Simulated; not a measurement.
# ZnS7 at 2 levels of theory: results, times and hardware

The system is a crystal of composition ZnS7. A run at the r²SCAN level (8 atoms, 6×6×6 k mesh) finished in 51 s, on 1 thread of an Arm Neoverse V2. Every run below took under five minutes.

Cell: 8 atoms, space group R3m, edges of 6.042 Å, angles of 98.4°, 26.58 Å³ per atom. Single points with forces and stress, run with an electronic-structure code. Settings: a 6×6×6 k mesh; no spin polarisation. Each one ran with 1 thread of an Arm Neoverse V2.
- PBE (plane waves to 420 eV with PAW; also bands on a path, DOS, Bader charges, populations and fields on a grid): 3.2 min; gap 0.69 eV, pressure 0.0 GPa, largest force 0.005 eV/Å
- r²SCAN (plane waves to 500 eV with PAW): 51 s; gap 0.81 eV, pressure −1.5 GPa, largest force 0.266 eV/Å

No cost ratio is given, since the runs differ in settings.

The r²SCAN run was launched with `dft run input.yaml --threads 1 --pin off --max-ram 2560MiB --backend cpu --events-out ev --progress --plain --runs-dir out`.

Times are wall-clock times, each measured once on a host shared with other jobs, which makes it rough. The times of the program are those of a development build of December 2026. Gaps are read on the k mesh, which can miss the band edges. The results hold for the settings shown, and need not be converged.
